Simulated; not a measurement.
# How long does CCSD(T) take for C2H2BClSi?

C2H2BClSi has 7 atoms, and is taken here as neutral and with spin multiplicity 1. A run at the CCSD(T)/6-31G* level (87 basis functions) needed 14 s, on 1 thread of an Intel Xeon at 2.5 GHz (Skylake/Cascade Lake). Every run below took under a minute.

Neighbour distances include: B–Cl 1.90 Å, Si–C 1.78 Å, C–C 1.24 Å, B–C 1.52 Å. Single points, run with an electronic-structure code. Settings: 6-31G* (87 functions). Each run used 1 thread of an Intel Xeon at 2.5 GHz (Skylake/Cascade Lake).

| Method | Energy (hartree) | Correlation energy (hartree) | Wall time | Notes |
| --- | --- | --- | --- | --- |
| PBE | −851.34036 | – | 5.4 s |  |
| revPBE | −851.65012 | – | 5.4 s |  |
| B97M-V | −851.64096 | – | 14 s |  |
| HF | −849.86430 | – | 3.9 s |  |
| B3LYP-D4 | −851.86514 | – | 5.1 s |  |
| ωB97M-V | −851.72634 | – | 19 s |  |
| ωB97X | −851.75536 | – | 12 s |  |
| B2PLYP | −851.42268 | – | 9.6 s | 13 frozen orbitals |
| MP2 | −850.39595 | −0.53165 | 5.4 s | 13 frozen orbitals |
| RPA@PBE | −850.70168 | −0.89729 | 13 s | 13 frozen orbitals |
| CCSD(T) | −850.46272 | −0.59842 | 14 s | 13 frozen orbitals |

At the same numerical settings on the same kind of machine, ωB97M-V took about 1.3 times as long as B97M-V, and B2PLYP about 0.67 times. A ratio under one can come from fewer iterations or a quieter host. No ratio to B97M-V is drawn for MP2, RPA@PBE or CCSD(T), because of different settings or searches for a lower state. MP2 gives 89 % of the correlation energy of CCSD(T).

The CCSD(T) run was launched with `dft run input.yaml --threads 1 --pin off --max-ram 2610MiB --events-out events.jsonl --progress --plain --runs-dir runs`.

Times are wall-clock times, each measured once on a shared host, where other jobs can slow it. The times of the program are those of a development build of December 2026. Unless noted, its times include a search for a lower state from other starts. The results hold for the settings shown, and need not be converged.
